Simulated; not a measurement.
# Timings for Na6Fe: PBE, PBE0 and more

Na6Fe has 7 atoms, and is taken here as neutral and with spin multiplicity 1. A run at the PBE0-D4/def2-TZVP level (237 basis functions) finished in 32 s, on 4 threads of an Intel Xeon Platinum 8259CL (Cascade Lake), building on an earlier run.

Neighbour distances: Na–Fe 2.86 to 2.89 Å, Na–Na 3.35 to 3.58 Å. Single points, computed with an electronic-structure code. Settings: def2-TZVP (237 functions); no search from other starts; started from an earlier run. Hardware for each run: 4 threads of an Intel Xeon Platinum 8259CL (Cascade Lake).

| Method | Energy (hartree) | HOMO–LUMO gap (eV) | Dipole (D) | Wall time | Notes |
| --- | --- | --- | --- | --- | --- |
| BLYP-D4 | −2237.51638 | 0.15 | – | 7.0 s |  |
| PBE-D4 | −2236.52401 | 0.08 | 0.13 | 8.0 s | also forces |
| r²SCAN-D4 | −2237.19295 | 0.37 | – | 17 s |  |
| PBE0-D4 | −2236.54520 | 1.34 | – | 32 s |  |
| r²SCANh-D4 | −2237.13813 | 0.83 | – | 37 s |  |

No ratio to PBE-D4 is drawn for r²SCAN-D4, PBE0-D4 or r²SCANh-D4, since the runs differ in settings.

The PBE0-D4 run was launched with `dft run in.yaml --threads 4 --pin off --events-out ev --progress --plain --max-ram 8704MiB`.

Times are wall-clock times, each measured once on a host shared with other jobs, which makes it rough. The program was a development build of December 2026, and later builds may differ in speed. The results hold for the settings shown, and need not be converged.
